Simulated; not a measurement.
ZrTi3O8: results and run times by method

The system is a crystal of composition ZrTi3O8. A relaxation of cell and atoms at the r²SCAN level (12 atoms, 6×6×6 k mesh) needed 1.9 min, on 2 threads of an Intel Xeon 6975P-C (Granite Rapids).

Starting cell: 12 atoms, space group P-42m, edges of 4.844, 4.844 and 5.208 Å, angles of 90°, 10.19 Å³ per atom. Relaxation of cell and atoms, computed with an electronic-structure code. Settings: plane waves to 500 eV with PAW; a 6×6×6 k mesh; no spin polarisation. r²SCAN took 1.9 min on 2 threads of an Intel Xeon 6975P-C (Granite Rapids). Result: relaxed volume 10.18 Å³/atom, gap 2.85 eV.

Starting cell: 12 atoms, space group P-42m, edges of 4.874, 4.874 and 5.325 Å, angles of 90°, 10.54 Å³ per atom. Relaxation of cell and atoms, computed with an electronic-structure code. Settings: plane waves to 420 eV with PAW; a 6×6×4 k mesh; no spin polarisation. PBE took 97 s on 2 threads of an Intel Xeon Platinum 8488C (Sapphire Rapids). Result: relaxed volume 10.49 Å³/atom, gap 2.44 eV.

The r²SCAN run was launched with:
    dft run input.yaml --threads 2 --pin off --max-ram 5120MiB --backend cpu --events-out ev --progress --plain --runs-dir out

Each time is the wall time of a single run on a host shared with other jobs, which makes it rough. The program was a development build of December 2026, and later builds may differ in speed. Gaps are read on the k mesh, which can miss the band edges. The results hold for the settings shown, and need not be converged.
